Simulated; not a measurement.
# CrN2H2Cl2: results and run times by method

CrN2H2Cl2 has 7 atoms, and is taken here with a charge of −1 and with spin multiplicity 2. A run at the PBE0-D4/def2-TZVPD level (232 basis functions) needed 18 s, on 4 threads of an Arm Neoverse V1, building on an earlier run.

Neighbour distances: Cr–Cl 2.15 Å, Cr–N 1.57 Å, N–H 1.02 Å. Single points, computed with an electronic-structure code. Settings: def2-TZVPD (232 functions); unrestricted; no search from other starts; started from an earlier run. Each run used 4 threads of an Arm Neoverse V1.

| Method | Energy (hartree) | Wall time |
| --- | --- | --- |
| PBE-D4 | −2075.11262 | 8.0 s |
| r²SCAN-D4 | −2075.67443 | 18 s |
| PBE0-D4 | −2075.13777 | 18 s |

No ratio to PBE-D4 is drawn for r²SCAN-D4 or PBE0-D4, because of a start from an earlier run. The highest filled level lies above zero in at least one run, where the extra charge is then held only by the finite basis.

The PBE0-D4 run was launched with `dft run in.yaml --threads 4 --pin off --events-out ev --progress --plain --max-ram 3916MiB`.

Times are wall-clock times, each measured once on a host shared with other jobs, which makes it rough. The times of the program are those of a development build of December 2026. Results belong to these settings; their convergence is not shown here.
